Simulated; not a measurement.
# The cost of calculations on CH7NSiZn

CH7NSiZn (SMILES N[CH2][Zn][SiH3]) has 11 atoms, and is taken here as neutral and with spin multiplicity 1. A run at the CCSD(T)/def2-TZVPP level (266 basis functions) finished in 3.4 min, on 4 threads of an Intel Xeon Platinum 8259CL (Cascade Lake). Every run below took under five minutes.

Neighbour distances include: Zn–Si 2.39 Å, Zn–C 1.99 Å, C–N 1.47 Å, Si–H 1.49 Å. Single points, computed with an electronic-structure code. Hardware for each run: 4 threads of an Intel Xeon Platinum 8259CL (Cascade Lake).

| Method | Basis | Energy (hartree) | Correlation energy (hartree) | HOMO–LUMO gap (eV) | Dipole (D) | Wall time | Notes |
| --- | --- | --- | --- | --- | --- | --- | --- |
| PBE-D4 | def2-TZVPP (266 functions) | −2165.43710 | – | 2.91 | 0.49 | 3.0 s | also forces |
| r²SCAN-D4 | def2-TZVPP (266 functions) | −2165.87616 | – | 3.30 | 0.35 | 5.5 s | also forces |
| B3LYP-D4 | def2-TZVPP (266 functions) | −2166.06706 | – | 4.30 | 0.23 | 7.0 s | also forces |
| PBE0-D4 | def2-TZVPP (266 functions) | −2165.49248 | – | 4.72 | – | 4.3 s |  |
| ωB97X-V | def2-TZVPP (266 functions) | −2165.72827 | – | 8.71 | – | 9.5 s |  |
| B2PLYP | def2-TZVPP (266 functions) | −2165.48464 | – | – | – | 7.0 s | 16 frozen orbitals |
| MP2 | def2-QZVPP (494 functions) | −2164.29724 | −1.10895 | – | – | 47 s | 16 frozen orbitals |
| CCSD(T) | def2-TZVPP (266 functions) | −2164.20207 | −1.06858 | – | – | 3.4 min | 16 frozen orbitals |

At the same numerical settings on the same kind of machine, r²SCAN-D4/def2-TZVPP took about 1.8 times as long as PBE-D4/def2-TZVPP, and B3LYP-D4/def2-TZVPP about 2.3 times. No ratio to PBE-D4/def2-TZVPP is drawn for the other higher levels, since the runs differ in settings.

The CCSD(T)/def2-TZVPP run was launched with `dft run in.yaml --threads 4 --pin off --events-out ev --progress --plain --max-ram 10444MiB`.

Times are wall-clock times, each measured once on a host shared with other jobs, which makes it rough. The times of the program are those of a development build of December 2026. Unless noted, its times include a search for a lower state from other starts. The results hold for the settings shown, and need not be converged.
